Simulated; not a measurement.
# Timings for TiSb: PBE and r²SCAN

The system is a crystal of composition TiSb. A relaxation of cell and atoms at the r²SCAN level (2 atoms, 6×6×6 k mesh) finished in 8.1 s, on 1 thread of a virtual AMD Turin (Zen 5).

Starting cell: 2 atoms, space group Fm-3m, edges of 4.028 Å, angles of 60°, 23.11 Å³ per atom. Relaxations of cell and atoms, run with an electronic-structure code. Settings: a 6×6×6 k mesh; no spin polarisation.

| Method | Basis | Relaxed volume (Å³/atom) | Gap (eV) | Wall time | Hardware |
| --- | --- | --- | --- | --- | --- |
| PBE | PAW, 420 eV | 21.94 | none | 4.7 s | 1 thread, Arm Neoverse V2 |
| r²SCAN | PAW, 500 eV | 21.77 | none | 8.1 s | 1 thread, virtual AMD Turin (Zen 5) |

No ratio is drawn from the two times, since the runs differ in hardware and settings.

The r²SCAN run was launched with `dft run input.yaml --threads 1 --pin off --max-ram 3072MiB --backend cpu --events-out ev --progress --plain --runs-dir out`.

Each time is the wall time of a single run on a shared host, where other jobs can slow it. The times of the program are those of a development build of December 2026. The results hold for the settings shown, and need not be converged.
